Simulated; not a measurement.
# How long does CCSD(T) take for CH4BrNOSi?

CH4BrNOSi (SMILES N=C(Br)[SiH2]O) has 9 atoms, and is taken here as neutral and with spin multiplicity 1. A run at the CCSD(T)/def2-TZVPP level (239 basis functions) needed 3.1 min, on 4 threads of an Arm Neoverse V2. Every run below took under five minutes.

Neighbour distances include: C–Br 1.94 Å, Si–O 1.64 Å, Si–C 1.89 Å, C–N 1.25 Å. Single points, run with an electronic-structure code. Each run used 4 threads of an Arm Neoverse V2.

| Method | Basis | Energy (hartree) | Correlation energy (hartree) | HOMO–LUMO gap (eV) | Dipole (D) | Wall time | Notes |
| --- | --- | --- | --- | --- | --- | --- | --- |
| LDA | def2-TZVPP (239 functions) | −3028.18451 | – | 4.13 | – | 1.1 s |  |
| revPBE-D4 | def2-TZVPP (239 functions) | −3033.93926 | – | 4.25 | – | 1.8 s |  |
| B97M-V | def2-TZVPP (239 functions) | −3033.68017 | – | 4.84 | – | 8.0 s |  |
| r²SCAN-D4 | def2-TZVPP (239 functions) | −3034.12184 | – | 4.65 | 3.36 | 4.7 s | also forces |
| HSE06-D4 | def2-TZVPP (239 functions) | −3033.63332 | – | 5.80 | – | 3.3 s |  |
| LC-ωPBE | def2-TZVPP (239 functions) | −3033.68967 | – | 11.58 | – | 2.5 s |  |
| PBE0-D4 | def2-TZVPP (239 functions) | −3033.64390 | – | 6.58 | – | 3.1 s |  |
| B2GP-PLYP | def2-TZVPP (239 functions) | −3033.41387 | – | – | – | 5.5 s | 17 frozen orbitals |
| MP2 | def2-QZVPP (450 functions) | −3032.40562 | −1.36738 | – | – | 22 s | 17 frozen orbitals |
| RPA@PBE | def2-TZVPP (239 functions) | −3032.46608 | −1.56350 | – | – | 4.5 s | 17 frozen orbitals |
| CCSD(T) | def2-TZVPP (239 functions) | −3032.03629 | −1.06455 | – | – | 3.1 min | 17 frozen orbitals |

With matching settings and hardware, B2GP-PLYP/def2-TZVPP took about 5.0 times as long as LDA/def2-TZVPP, RPA@PBE/def2-TZVPP about 4.1 times and CCSD(T)/def2-TZVPP about 170 times. No ratio to LDA/def2-TZVPP is drawn for r²SCAN-D4/def2-TZVPP or MP2/def2-QZVPP, since the runs differ in settings.

The CCSD(T)/def2-TZVPP run was launched with `dft run in.yaml --threads 4 --pin off --events-out ev --progress --plain --max-ram 10444MiB`.

Each time is the wall time of a single run on a shared host, where other jobs can slow it. The program was a development build of December 2026, and later builds may differ in speed. Unless noted, its times include a search for a lower state from other starts. The results hold for the settings shown, and need not be converged.
